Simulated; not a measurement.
# Timings for C4H7NSe: r²SCAN, CCSD(T) and more

C4H7NSe (SMILES CC([SeH])CC#N) has 13 atoms, and is taken here as neutral and with spin multiplicity 1. A run at the CCSD(T)/def2-SVP level (137 basis functions) finished in 28 s, on 4 threads of an Arm Neoverse V1. Every run below took under a minute.

Neighbour distances include: C–Se 1.99 Å, C–N 1.16 Å, C–C 1.46 to 1.54 Å, Se–H 1.48 Å. Single points, run with an electronic-structure code. Each run used 4 threads of an Arm Neoverse V1.
- MP2 (def2-TZVPP, 301 functions; 14 frozen orbitals): 8.1 s; energy −2611.04442 hartree, correlation energy −1.13636 hartree
- CCSD(T) (def2-SVP, 137 functions; 14 frozen orbitals): 28 s; energy −2610.40097 hartree, correlation energy −1.02618 hartree

No ratio is drawn from the two times, since the runs differ in settings.

Another geometry was used too. Neighbour distances include: C–Se 2.00 Å, C–N 1.14 Å, C–C 1.44 to 1.53 Å, Se–H 1.45 Å. Single point, run with an electronic-structure code. Settings: def2-SVP (137 functions); no search from other starts. r²SCAN-D4 took 2.0 s on 4 threads of an Arm Neoverse V1. Result: energy −2612.34132 hartree.

The CCSD(T)/def2-SVP run was launched with `dft run input.yaml --threads 4 --pin off --max-ram 7830MiB --events-out events.jsonl --progress --plain --runs-dir runs`.

Times are wall-clock times, each measured once on a shared host, where other jobs can slow it. The times of the program are those of a development build of December 2026. Unless noted, its times include a search for a lower state from other starts. Results belong to these settings; their convergence is not shown here.
